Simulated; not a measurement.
# CH3AlF2Si at 9 levels of theory: results, times and hardware

CH3AlF2Si has 8 atoms, and is taken here with a charge of +1 and with spin multiplicity 2. A run at the CCSD(T)/cc-pVDZ level (93 basis functions) took 2.4 min, on 1 thread of an Arm Neoverse V1. Every run below took under five minutes.

Neighbour distances include: Al–Si 2.33 Å, Si–F 1.59 to 1.60 Å, Si–C 1.86 Å, Al–C 1.98 Å. Single points, computed with an electronic-structure code. Settings: cc-pVDZ (93 functions); unrestricted. Each one ran with 1 thread of an Arm Neoverse V1.

| Method | Energy (hartree) | Correlation energy (hartree) | Wall time | Notes |
| --- | --- | --- | --- | --- |
| BLYP | −771.22078 | – | 17 s |  |
| PBE | −770.73283 | – | 19 s |  |
| r²SCAN | −771.10553 | – | 47 s |  |
| HF | −769.10765 | – | 9.9 s |  |
| B3LYP | −771.29335 | – | 29 s |  |
| CAM-B3LYP | −771.19041 | – | 32 s |  |
| PBE0 | −770.78733 | – | 29 s |  |
| MP2 | −769.75120 | −0.64355 | 9.6 s | 13 frozen orbitals |
| CCSD(T) | −769.79810 | −0.69045 | 2.4 min | 13 frozen orbitals |

No ratio to PBE is drawn for the higher levels, because of different settings or searches for a lower state. MP2 gives 93 % of the correlation energy of CCSD(T).

The CCSD(T) run was launched with `dft run molecule.yaml --threads 1 --pin off --max-ram 2610MiB --events-out events.jsonl --progress --plain --runs-dir runs`.

Times are wall-clock times, each measured once on a host shared with other jobs, which makes it rough. The times of the program are those of a development build of December 2026. Unless noted, its times include a search for a lower state from other starts. Results belong to these settings; their convergence is not shown here.
